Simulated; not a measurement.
# C3H2FGa at 4 levels of theory: results, times and hardware

C3H2FGa (SMILES FCC#[C][Ga]) has 7 atoms, and is taken here as neutral and with spin multiplicity 1. A run at the CCSD(T)/def2-SVP level (98 basis functions) took 9.9 s, on 2 threads of an Intel Xeon Platinum 8259CL (Cascade Lake). Every run below took under a minute.

Neighbour distances: Ga–C 2.01 Å, C–F 1.38 Å, C–C 1.23 to 1.46 Å, C–H 1.11 Å. Single points, computed with an electronic-structure code. Each run used 2 threads of an Intel Xeon Platinum 8259CL (Cascade Lake).

| Method | Basis | Energy (hartree) | Correlation energy (hartree) | HOMO–LUMO gap (eV) | Dipole (D) | Wall time | Notes |
| --- | --- | --- | --- | --- | --- | --- | --- |
| PBE0 | def2-TZVPD (223 functions) | −2139.73589 | – | 4.89 | 1.63 | 12 s | also forces |
| MP2 | def2-TZVPP (200 functions) | −2138.37960 | −0.90526 | – | – | 8.1 s | 13 frozen orbitals |
| CCSD(T) | def2-SVP (98 functions) | −2137.76682 | −0.79722 | – | – | 9.9 s | 13 frozen orbitals |

No ratio to PBE0/def2-TZVPD is drawn for MP2/def2-TZVPP or CCSD(T)/def2-SVP, since the runs differ in settings.

Another geometry was used too. Neighbour distances: Ga–C 2.10 Å, C–F 1.38 Å, C–C 1.22 to 1.45 Å, C–H 1.10 Å. Single point, computed with an electronic-structure code. Settings: def2-SVP (98 functions); no search from other starts. r²SCAN-D4 took 1.9 s on 2 threads of an Intel Xeon Platinum 8259CL (Cascade Lake). Result: energy −2139.59963 hartree.

The CCSD(T)/def2-SVP run was launched with `dft run input.yaml --threads 2 --pin off --max-ram 4350MiB --events-out events.jsonl --progress --plain --runs-dir runs`.

Each time is the wall time of a single run on a shared host, where other jobs can slow it. The times of the program are those of a development build of December 2026. Unless noted, its times include a search for a lower state from other starts. The results hold for the settings shown, and need not be converged.
